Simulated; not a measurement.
How long does HSE06 take for In28P26?

The system is a supercell of composition In28P26 with a charge of −2 per cell. A run at the HSE06 level (54 atoms, 1×1×1 shifted k mesh) took 20 s, on one NVIDIA H100 GPU and 4 threads of an AMD EPYC 7R13 (Zen 3), building on an earlier run. Every run below took under a minute.

Cell: 54 atoms, edges of 12.533 Å, angles of 60°, 25.78 Å³ per atom. Single points with forces, run with an electronic-structure code. Settings: no spin polarisation. Hardware for each run: one NVIDIA H100 GPU and 4 threads of an AMD EPYC 7R13 (Zen 3).

Method  Basis                         k mesh         Gap (eV)  Largest force (eV/Å)  Wall time  Notes
PBE     PAW (an earlier set), 420 eV  2×2×2 shifted  0.38      0.027                 7.3 s      started from an earlier run; also populations and analysis of states
r²SCAN  PAW (an earlier set), 500 eV  2×2×2 shifted  0.64      0.127                 4.5 s
HSE06   PAW (an earlier set), 420 eV  1×1×1 shifted  –         0.165                 20 s       started from an earlier run; also populations and analysis of states

No ratio to PBE is drawn for r²SCAN or HSE06, since the runs differ in settings. At one k point in this cell, the results of HSE06 may be off.

Times are wall-clock times, each measured once on a shared host, where other jobs can slow it. Other jobs may have used the GPU too. The program was a development build of December 2026, and later builds may differ in speed. Gaps lie between the cell's highest filled and lowest empty level on the k mesh. Results belong to these settings; their convergence is not shown here.
